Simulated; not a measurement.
# C7H4ClO2Rh: results and run times by method

C7H4ClO2Rh has 15 atoms, and is taken here with a charge of +1 and with spin multiplicity 2. A run at the PBE0-D4/def2-TZVP level (380 basis functions) finished in 43 s, on 4 threads of an Arm Neoverse V1. Every run below took under a minute.

Neighbour distances include: Rh–C 1.85 to 2.33 Å, C–Cl 1.73 Å, C–O 1.16 Å, C–C 1.42 to 1.45 Å. Single points, computed with an electronic-structure code. Settings: def2-TZVP (380 functions); unrestricted; no search from other starts; core potential. Each run used 4 threads of an Arm Neoverse V1.
- PBE-D4 (started from an earlier run): 15 s; energy −989.72370 hartree
- r²SCAN-D4 (started from an earlier run): 35 s; energy −990.14195 hartree
- PBE0-D4: 43 s; energy −989.70159 hartree

No ratio to PBE-D4 is drawn for r²SCAN-D4 or PBE0-D4, because of different settings or a start from an earlier run.

The PBE0-D4 run was launched with `dft run in.yaml --threads 4 --pin off --events-out ev --progress --plain --max-ram 9574MiB`.

Each time is the wall time of a single run on a host shared with other jobs, which makes it rough. The times of the program are those of a development build of December 2026. Results belong to these settings; their convergence is not shown here.
